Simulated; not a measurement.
How long does PBE0 take for Zn2Te2?

Zn2Te2 has 4 atoms, and is taken here with a charge of −1 and with spin multiplicity 2. A run at the PBE0-D4/def2-TZVPD level (220 basis functions) finished in 17 s, on 4 threads of an Arm Neoverse V1, building on an earlier run. Every run below took under a minute.

Neighbour distances: Zn–Te 2.53 Å, Zn–Zn 2.47 Å. Single points, computed with an electronic-structure code. Settings: def2-TZVPD (220 functions); unrestricted; no search from other starts; core potential; started from an earlier run. Hardware for each run: 4 threads of an Arm Neoverse V1.

Method     Energy (hartree)  Wall time
PBE-D4     −4094.48946       9.0 s
r²SCAN-D4  −4095.21552       18 s
PBE0-D4    −4094.55821       17 s

No ratio to PBE-D4 is drawn for r²SCAN-D4 or PBE0-D4, because of a start from an earlier run. The highest filled level lies above zero in at least one run, where the extra charge is then held only by the finite basis.

The PBE0-D4 run was launched with:
    dft run in.yaml --threads 4 --pin off --events-out ev --progress --plain --max-ram 3916MiB

Each time is the wall time of a single run on a shared host, where other jobs can slow it. The program was a development build of December 2026, and later builds may differ in speed. Results belong to these settings; their convergence is not shown here.
